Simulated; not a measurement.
C5H4BF3: results and run times by method

C5H4BF3 (SMILES FC(F)(F)C1=CBC=C1) has 13 atoms, and is taken here as neutral and with spin multiplicity 1. A run at the CCSD(T)/def2-SVP level (146 basis functions) needed 1.8 min, on 2 threads of an Intel Xeon at 2.7 GHz.

Neighbour distances include: C–F 1.34 to 1.35 Å, C–C 1.35 to 1.52 Å, B–C 1.58 to 1.60 Å, C–H 1.09 to 1.10 Å. Single points, run with an electronic-structure code. Hardware for each run: 2 threads of an Intel Xeon at 2.7 GHz.

Method   Basis                       Energy (hartree)  Correlation energy (hartree)  Wall time  Notes
MP2      def2-TZVPP (335 functions)  −516.44268        −1.60434                      37 s       9 frozen orbitals
CCSD(T)  def2-SVP (146 functions)    −515.57949        −1.35172                      1.8 min    9 frozen orbitals

No ratio is drawn from the two times, since the runs differ in settings.

Another geometry was used too. Neighbour distances include: C–F 1.34 to 1.35 Å, C–C 1.34 to 1.49 Å, B–C 1.57 to 1.59 Å, C–H 1.08 Å. Single point, computed with an electronic-structure code. Settings: def2-SVP (146 functions); no search from other starts. r²SCAN-D4 took 4.5 s on 2 threads of an Intel Xeon at 2.7 GHz. Result: energy −516.61790 hartree, HOMO–LUMO gap 2.05 eV.

The CCSD(T)/def2-SVP run was launched with:
    dft run input.yaml --threads 2 --pin off --max-ram 5220MiB --events-out events.jsonl --progress --plain --runs-dir runs

Times are wall-clock times, each measured once on a shared host, where other jobs can slow it. The times of the program are those of a development build of December 2026. Unless noted, its times include a search for a lower state from other starts. Results belong to these settings; their convergence is not shown here.
